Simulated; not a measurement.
# How long does B2PLYP take for C4H16Ga2Sb2?

C4H16Ga2Sb2 has 24 atoms, and is taken here with a charge of +1 and with spin multiplicity 2. A run at the B2PLYP/def2-SVP level (252 basis functions) needed 29 s, on 4 threads of an Arm Neoverse V2, building on an earlier run. Every run below took under ten minutes.

Neighbour distances include: Ga–Sb 2.80 to 2.92 Å, Ga–Ga 2.73 Å, Ga–C 1.98 Å, Sb–H 1.71 to 1.72 Å. Single points, computed with an electronic-structure code. Settings: def2-SVP (252 functions); unrestricted; no search from other starts; core potential. Hardware for each run: 4 threads of an Arm Neoverse V2.
- PBE-D4 (started from an earlier run): 12 s; energy −4490.57961 hartree
- PBE0-D4: 21 s; energy −4490.71844 hartree
- B2PLYP (30 frozen orbitals; started from an earlier run): 29 s; energy −4489.86062 hartree

No ratio to PBE-D4 is drawn for PBE0-D4 or B2PLYP, because of different settings or a start from an earlier run.

The starting geometry is the same as above. Geometry optimisation, computed with an electronic-structure code. Settings: def2-SVP (252 functions); unrestricted; no search from other starts; core potential. r²SCAN-D4 took 6.2 min on 4 threads of an Arm Neoverse V2. Result: energy −4491.49416 hartree.

The B2PLYP run was launched with `dft run in.yaml --threads 4 --pin off --events-out ev --progress --plain --max-ram 6963MiB`.

Times are wall-clock times, each measured once on a shared host, where other jobs can slow it. The program was a development build of December 2026, and later builds may differ in speed. The results hold for the settings shown, and need not be converged.
